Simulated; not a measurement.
# How long does r²SCAN take for BaCd3?

The system is a crystal of composition BaCd3. A run at the r²SCAN level (4 atoms, 8×8×8 k mesh) took 7.8 s, on 2 threads of an Intel Xeon 6975P-C (Granite Rapids).

Cell: 4 atoms, space group Pm-3m, edges of 5.065 Å, angles of 90°, 32.49 Å³ per atom. Single points with forces, stress and populations, run with an electronic-structure code. Settings: an 8×8×8 k mesh; no spin polarisation. Each run used 2 threads of an Intel Xeon 6975P-C (Granite Rapids).
- LDA (plane waves to 420 eV with PAW): 3.1 s; no gap, pressure −3.5 GPa
- PBEsol (plane waves to 420 eV with PAW): 3.3 s; no gap, pressure −2.1 GPa
- r²SCAN (plane waves to 500 eV with PAW; also fields on a grid): 7.8 s; no gap, pressure −0.7 GPa

No ratio to LDA is drawn for r²SCAN, since the runs differ in settings.

The r²SCAN run was launched with `dft run input.yaml --threads 2 --pin off --max-ram 2662MiB --backend cpu --events-out ev --progress --plain --runs-dir out`.

Times are wall-clock times, each measured once on a shared host, where other jobs can slow it. The times of the program are those of a development build of December 2026. The results hold for the settings shown, and need not be converged.
